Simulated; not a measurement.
# What PBE and r²SCAN cost for LiSi47O95

The system is a supercell of composition LiSi47O95 with a charge of +1 per cell. A run at the r²SCAN level (143 atoms, 1×1×1 k mesh) finished in 41 s, on 8 threads of an Intel Xeon 6975P-C (Granite Rapids). Every run below took under a minute.

Cell: 143 atoms, edges of 11.362, 14.372 and 14.189 Å, angles of 90°, 90° and 108.4°, 15.37 Å³ per atom. Single points with forces, run with an electronic-structure code. Settings: a 1×1×1 k mesh; no spin polarisation. Each run used 8 threads of an Intel Xeon 6975P-C (Granite Rapids).

| Method | Basis | Gap (eV) | Largest force (eV/Å) | Wall time | Notes |
| --- | --- | --- | --- | --- | --- |
| PBE | PAW (an earlier set), 420 eV | 0.04 | 0.029 | 6.6 s | started from an earlier run |
| r²SCAN | PAW (an earlier set), 500 eV | 0.06 | 0.495 | 41 s |  |

No ratio is drawn from the two times, since the runs differ in settings.

The r²SCAN run was launched with `dft run input.yaml --threads 8 --pin off --max-ram 19783MiB --backend cpu --events-out ev --progress --plain --runs-dir out`.

Each time is the wall time of a single run on a host shared with other jobs, which makes it rough. The times of the program are those of a development build of December 2026. Gaps lie between the cell's highest filled and lowest empty level on the k mesh. The results hold for the settings shown, and need not be converged.
